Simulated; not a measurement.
La3ScSb4 at 2 levels of theory: results, times and hardware

The system is a crystal of composition La3ScSb4. A relaxation of cell and atoms at the r²SCAN+rVV10 level (8 atoms, 4×4×4 k mesh) took 70 s, on 4 threads of an Intel Xeon 6975P-C (Granite Rapids). Every run below took under five minutes.

Starting cell: 8 atoms, space group I-42m, edges of 6.823 Å, angles of 105.3°, 105.3° and 118.2°, 30.02 Å³ per atom. Relaxation of cell and atoms, run with an electronic-structure code. Settings: plane waves to 500 eV with PAW; a 4×4×4 k mesh; no spin polarisation. r²SCAN+rVV10 took 70 s on 4 threads of an Intel Xeon 6975P-C (Granite Rapids). Result: relaxed volume 32.11 Å³/atom, no gap.

Starting cell: 8 atoms, space group P1, edges of 6.791, 6.774 and 6.811 Å, angles of 104.8°, 106.3° and 117.5°, 29.71 Å³ per atom. Relaxation of cell and atoms, computed with an electronic-structure code. Settings: plane waves to 420 eV with PAW; a 4×4×4 k mesh; no spin polarisation. PBEsol took 2.2 min on 4 threads of an Intel Xeon 6975P-C (Granite Rapids). Result: relaxed volume 27.83 Å³/atom, no gap.

The r²SCAN+rVV10 run was launched with:
    dft run input.yaml --threads 4 --pin off --max-ram 4608MiB --backend cpu --events-out ev --progress --plain --runs-dir out

Times are wall-clock times, each measured once on a shared host, where other jobs can slow it. The times of the program are those of a development build of December 2026. The results hold for the settings shown, and need not be converged.
